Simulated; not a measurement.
# The cost of calculations on CH3I

The system is a crystal of composition CH3I. A run at the r²SCAN level (20 atoms, 6×4×3 k mesh) took 22 s, on 4 threads of an Arm Neoverse V2. Every run below took under a minute.

Cell: 20 atoms, space group Pnma, edges of 4.775, 7.237 and 10.251 Å, angles of 90°, 17.71 Å³ per atom. Single points with forces, stress and field gradients, run with an electronic-structure code. Settings: a 6×4×3 k mesh; no spin polarisation. Hardware for each run: 4 threads of an Arm Neoverse V2.
- LDA (plane waves to 420 eV with PAW; also populations): 9.7 s; gap 3.54 eV, pressure −1.1 GPa, largest force 0.163 eV/Å
- PBEsol (plane waves to 580 eV with PAW with unfrozen cores): 35 s; gap 3.68 eV, pressure −0.2 GPa, largest force 0.011 eV/Å
- r²SCAN (plane waves to 500 eV with PAW; also populations): 22 s; gap 4.14 eV, pressure −0.5 GPa, largest force 0.451 eV/Å

No ratio to LDA is drawn for r²SCAN, since the runs differ in settings.

The r²SCAN run was launched with `dft run input.yaml --threads 4 --pin off --max-ram 10240MiB --backend cpu --events-out ev --progress --plain --runs-dir out`.

Each time is the wall time of a single run on a shared host, where other jobs can slow it. The program was a development build of December 2026, and later builds may differ in speed. Gaps are read on the k mesh, which can miss the band edges. Results belong to these settings; their convergence is not shown here.
